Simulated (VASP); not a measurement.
BiTeSe at 2 levels of theory: results, times and hardware

The system is a crystal of composition BiTeSe. A run at the r²SCAN level (3 atoms, 10×10×5 k mesh) needed 9.9 min in VASP, with 1 MPI rank on an AMD EPYC (Zen 5).

Cell: 3 atoms, space group P3m1, edges of 4.096, 4.096 and 6.442 Å, angles of 90°, 90° and 120°, 31.21 Å³ per atom. Single point with forces and stress, run with VASP 6.6.1. Settings: plane waves to 550 eV with PAW (Bi_d, Se, Te); a 10×10×5 k mesh; no spin polarisation. r²SCAN took 9.9 min with 1 MPI rank on an AMD EPYC (Zen 5). Result: no gap, pressure −1.8 GPa, largest force 1.517 eV/Å.

The forces show that the atoms are well away from equilibrium. The time of r²SCAN includes a first step with PBE, which took 2.3 min.

Another cell: 3 atoms, space group P3m1, edges of 4.053, 4.053 and 6.375 Å, angles of 90°, 90° and 120°, 30.23 Å³ per atom. Single point with forces and stress, run with VASP 6.6.1. Settings: plane waves to 500 eV with PAW (Bi_d, Se, Te); a 10×10×6 k mesh; no spin polarisation. PBE took 3.5 min with 1 MPI rank on an Intel Xeon. Result: no gap, pressure 3.1 GPa, largest force 1.811 eV/Å.

The forces show that the atoms are well away from equilibrium.

Each step of the r²SCAN run was launched with:
    mpirun -np 1 vasp_std > vasp.out

Times are wall-clock times, each measured once on a shared host, where other jobs can slow it. The results hold for the settings shown, and need not be converged.
